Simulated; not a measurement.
# Timings for GaH4Cl: r²SCAN and PBE0

GaH4Cl has 6 atoms, and is taken here as neutral and with spin multiplicity 1. A geometry optimisation at the PBE0/def2-SVP level (70 basis functions) took 18 s, on 1 thread of an Arm Neoverse V1. Every run below took under a minute.

Neighbour distances at the start: Ga–Cl 2.22 Å, Ga–H 1.55 Å, H–H 0.72 Å. No bond of normal length joins GaH2Cl and H2, which come within 2.47 Å. Geometry optimisation, run with an electronic-structure code. Settings: def2-SVP (70 functions). PBE0 took 18 s on 1 thread of an Arm Neoverse V1. Result: energy −2386.65978 hartree, dipole 2.09 D.

Neighbour distances at the start: Ga–Cl 2.21 Å, Ga–H 1.54 Å, H–H 0.71 Å. No bond of normal length joins GaH2Cl and H2, which come within 2.45 Å. Geometry optimisation, computed with an electronic-structure code. Settings: def2-TZVP (109 functions). r²SCAN-D4 took 6.4 s on 4 threads of an Intel Xeon 6975P-C (Granite Rapids). Result: energy −2387.43871 hartree, dipole 2.10 D.

The PBE0/def2-SVP run was launched with `dft run input.yaml --threads 1 --pin off --max-ram 2048MiB --backend cpu --events-out ev --progress --plain --runs-dir out`.

Times are wall-clock times, each measured once on a shared host, where other jobs can slow it. The program was a development build of December 2026, and later builds may differ in speed. Unless noted, its times include a search for a lower state from other starts. Results belong to these settings; their convergence is not shown here.
